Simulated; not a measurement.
YbCoIn5: results and run times by method

The system is a crystal of composition YbCoIn5. A relaxation of cell and atoms at the r²SCAN level (7 atoms, 8×8×4 k mesh) took 69 s, on 8 threads of an Arm Neoverse V1. Every run below took under five minutes.

Starting cell: 7 atoms, space group P4/mmm, edges of 4.588, 4.588 and 7.411 Å, angles of 90°, 22.29 Å³ per atom. Relaxations of cell and atoms, computed with an electronic-structure code. Settings: no spin polarisation.

Method  Basis        k mesh  Relaxed volume (Å³/atom)  Gap (eV)  Wall time  Hardware                                        Notes
PBE     PAW, 420 eV  4×4×4   22.64                     none      8.6 s      8 threads, Intel Xeon 6975P-C (Granite Rapids)
PBEsol  PAW, 420 eV  8×8×4   21.35                     none      28 s       8 threads, Arm Neoverse V2                      also fields on a grid
r²SCAN  PAW, 500 eV  8×8×4   21.90                     none      69 s       8 threads, Arm Neoverse V1                      also fields on a grid

No ratio to PBE is drawn for r²SCAN, since the runs differ in hardware and settings.

The r²SCAN run was launched with:
    dft run input.yaml --threads 8 --pin off --max-ram 14336MiB --backend cpu --events-out ev --progress --plain --runs-dir out

Each time is the wall time of a single run on a host shared with other jobs, which makes it rough. The times of the program are those of a development build of December 2026. Results belong to these settings; their convergence is not shown here.
